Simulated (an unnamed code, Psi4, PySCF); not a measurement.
# What CCSD(T) cost for C2H6BCl

C2H6BCl (SMILES CB(C)Cl) has 10 atoms, and is taken here as neutral and with spin multiplicity 1. A run at the CCSD(T)/def2-TZVPP level (219 basis functions) needed 53 s in the unnamed code, on 4 threads of an Arm Neoverse V1.

Neighbour distances: B–Cl 1.77 Å, B–C 1.56 Å, C–H 1.09 to 1.10 Å. Single points, computed with the unnamed code. Each run used 4 threads of an Arm Neoverse V1.

| Method | Basis | Energy (hartree) | Correlation energy (hartree) | HOMO–LUMO gap (eV) | Dipole (D) | Wall time | Notes |
| --- | --- | --- | --- | --- | --- | --- | --- |
| LDA | def2-TZVPP (219 functions) | −562.44103 | – | 5.11 | – | 0.95 s |  |
| BLYP-D4 | def2-TZVPP (219 functions) | −564.92941 | – | 5.26 | – | 1.4 s |  |
| B97M-V | def2-TZVPP (219 functions) | −564.88384 | – | 6.09 | – | 7.0 s |  |
| r²SCAN-D4 | def2-TZVPP (219 functions) | −564.88795 | – | 5.91 | 1.61 | 3.5 s | also forces |
| BHLYP-D4 | def2-TZVPP (219 functions) | −564.92971 | – | 10.03 | – | 2.0 s |  |
| HSE06-D4 | def2-TZVPP (219 functions) | −564.68726 | – | 6.82 | – | 2.1 s |  |
| PBE0-D4 | def2-TZVPP (219 functions) | −564.70261 | – | 7.61 | – | 1.9 s |  |
| B2PLYP | def2-TZVPP (219 functions) | −564.74937 | – | – | – | 3.3 s | 8 frozen orbitals |
| MP2 | def2-QZVPP (421 functions) | −564.23671 | −0.69289 | – | – | 13 s | 8 frozen orbitals |
| RPA@PBE | def2-TZVPP (219 functions) | −564.58746 | −1.09986 | – | – | 3.4 s | 8 frozen orbitals |
| CCSD(T) | def2-TZVPP (219 functions) | −564.24825 | −0.72193 | – | – | 53 s | 8 frozen orbitals |

On like hardware and at like settings, B2PLYP/def2-TZVPP took about 2.3 times as long as BLYP-D4/def2-TZVPP, RPA@PBE/def2-TZVPP about 2.4 times and CCSD(T)/def2-TZVPP about 38 times. No ratio to BLYP-D4/def2-TZVPP is drawn for r²SCAN-D4/def2-TZVPP or MP2/def2-QZVPP, since the runs differ in settings.

Neighbour distances: B–Cl 1.77 Å, B–C 1.56 Å, C–H 1.09 to 1.10 Å. Single points, run with PySCF 2.14.0. Settings: density fitting. Hardware for each run: 2 threads of an Intel Xeon Platinum 8259CL (Cascade Lake).

| Method | Basis | Energy (hartree) | Correlation energy (hartree) | HOMO–LUMO gap (eV) | Dipole (D) | Notes |
| --- | --- | --- | --- | --- | --- | --- |
| PBE-D4 | def2-TZVPP (219 functions) | −564.64128 | – | 5.22 | 1.50 |  |
| r²SCAN-D4 | def2-TZVPP (219 functions) | −564.88808 | – | 5.91 | 1.61 |  |
| B3LYP-D4 | def2-TZVPP (219 functions) | −565.02260 | – | 7.17 | 1.55 |  |
| PBE-QIDH | def2-TZVPP (219 functions) | −564.60019 | – | – | – | 8 frozen orbitals |
| MP2 | def2-QZVPP (421 functions) | −564.23642 | −0.69265 | – | – | 8 frozen orbitals |
| CCSD(T) | def2-TZVPP (219 functions) | −564.24893 | −0.72265 | – | – | 8 frozen orbitals |

Neighbour distances at the start: B–Cl 1.86 Å, B–C 1.60 Å, C–H 1.11 Å. Geometry optimisations, run with the unnamed code. Each one ran with 1 thread of an Arm Neoverse V1.

| Method | Basis | Energy (hartree) | Dipole (D) | Wall time |
| --- | --- | --- | --- | --- |
| LDA | 6-31G (52 functions) | −562.32155 | 2.29 | 24 s |
| r²SCAN-D4 | STO-3G (30 functions) | −558.60587 | 2.06 | 66 s |
| r²SCANh-D4 | STO-3G (30 functions) | −558.61173 | 2.09 | 73 s |

No ratio to LDA/6-31G is drawn for r²SCAN-D4/STO-3G or r²SCANh-D4/STO-3G, since the runs differ in settings.

Neighbour distances: B–Cl 1.77 Å, B–C 1.56 Å, C–H 1.09 to 1.10 Å. Single points, computed with Psi4 1.11. Settings: density fitting. Hardware for each run: 2 threads of an Intel Xeon Platinum 8259CL (Cascade Lake).

| Method | Basis | Energy (hartree) | Correlation energy (hartree) | HOMO–LUMO gap (eV) | Dipole (D) | Notes |
| --- | --- | --- | --- | --- | --- | --- |
| PBE-D4 | def2-TZVPP (219 functions) | −564.64124 | – | 5.21 | 1.50 |  |
| r²SCAN-D4 | def2-TZVPP (219 functions) | −564.88792 | – | 5.89 | 1.60 |  |
| ωB97M-V | def2-TZVPP (219 functions) | −564.89766 | – | 11.98 | 1.56 |  |
| MP2 | def2-QZVPP (421 functions) | −564.23636 | −0.69263 | – | – | 8 frozen orbitals; density fitting for correlation |
| CCSD(T) | def2-TZVPP (219 functions) | −564.24889 | −0.72264 | – | – | 8 frozen orbitals; density fitting for correlation |

No ratio to PBE-D4/def2-TZVPP is drawn for the higher levels, since the runs differ in settings.

The CCSD(T)/def2-TZVPP (unnamed code) run was launched with `dft run in.yaml --threads 4 --pin off --events-out ev --progress --plain --max-ram 10444MiB`.

Each time is the wall time of a single run on a shared host, where other jobs can slow it. The unnamed code was a development build of December 2026, and later builds may differ in speed. Unless noted, its times include a search for a lower state from other starts. Results belong to these settings; their convergence is not shown here.
